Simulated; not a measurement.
# How long does r²SCAN take for CH3AlFGe?

CH3AlFGe has 7 atoms, and is taken here with a charge of −1 and with spin multiplicity 1. A run at the r²SCAN-D4/def2-SVPD level (129 basis functions) took 2.5 s, on 2 threads of an AMD EPYC 7R43 (Zen 3).

Neighbour distances include: Al–Ge 2.79 Å, Ge–C 1.88 Å, Al–F 1.69 Å, Al–C 1.90 Å. No bond of normal length joins CH2AlFGe and H, which come within 1.93 Å. Single points, computed with an electronic-structure code. Each run used 2 threads of an AMD EPYC 7R43 (Zen 3).

| Method | Basis | Energy (hartree) | Wall time | Notes |
| --- | --- | --- | --- | --- |
| r²SCAN-D4 | def2-SVPD (129 functions) | −2458.71650 | 2.5 s | no search from other starts |
| HF | STO-3G (40 functions) | −2427.70211 | 0.28 s |  |

No ratio is drawn from the two times, since the runs differ in settings.

The r²SCAN-D4/def2-SVPD run was launched with `dft run input.yaml --threads 2 --pin off --max-ram 4350MiB --events-out events.jsonl --progress --plain --runs-dir runs`.

Each time is the wall time of a single run on a shared host, where other jobs can slow it. The program was a development build of December 2026, and later builds may differ in speed. Unless noted, its times include a search for a lower state from other starts. Results belong to these settings; their convergence is not shown here.
